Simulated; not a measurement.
# The cost of calculations on AlN2H7O

AlN2H7O has 11 atoms, and is taken here as neutral and with spin multiplicity 1. A geometry optimisation at the B3LYP-D4/6-31G* level (78 basis functions) took 36 s, on 1 thread of an AMD EPYC 9R45 (Zen 5). Every run below took under a minute.

Neighbour distances at the start include: Al–O 1.76 Å, Al–N 1.78 Å, Al–H 1.58 Å, O–H 0.97 Å. No bond of normal length joins AlNH4O and NH3, which come within 2.21 Å. Geometry optimisation, run with an electronic-structure code. Settings: 6-31G* (78 functions). B3LYP-D4 took 36 s on 1 thread of an AMD EPYC 9R45 (Zen 5). Result: energy −431.48940 hartree, dipole 3.26 D.

Neighbour distances at the start include: Al–O 1.77 Å, Al–N 1.78 Å, Al–H 1.59 Å, O–H 0.97 Å. No bond of normal length joins AlNH4O and NH3, which come within 2.21 Å. Geometry optimisation, computed with an electronic-structure code. Settings: def2-SVP (95 functions). PBE-D4 took 27 s on 2 threads of an Arm Neoverse V1. Result: energy −430.90694 hartree, dipole 3.28 D.

The B3LYP-D4/6-31G* run was launched with `dft run input.yaml --threads 1 --pin off --max-ram 2048MiB --backend cpu --events-out ev --progress --plain --runs-dir out`.

Each time is the wall time of a single run on a shared host, where other jobs can slow it. The times of the program are those of a development build of December 2026. Unless noted, its times include a search for a lower state from other starts. Results belong to these settings; their convergence is not shown here.
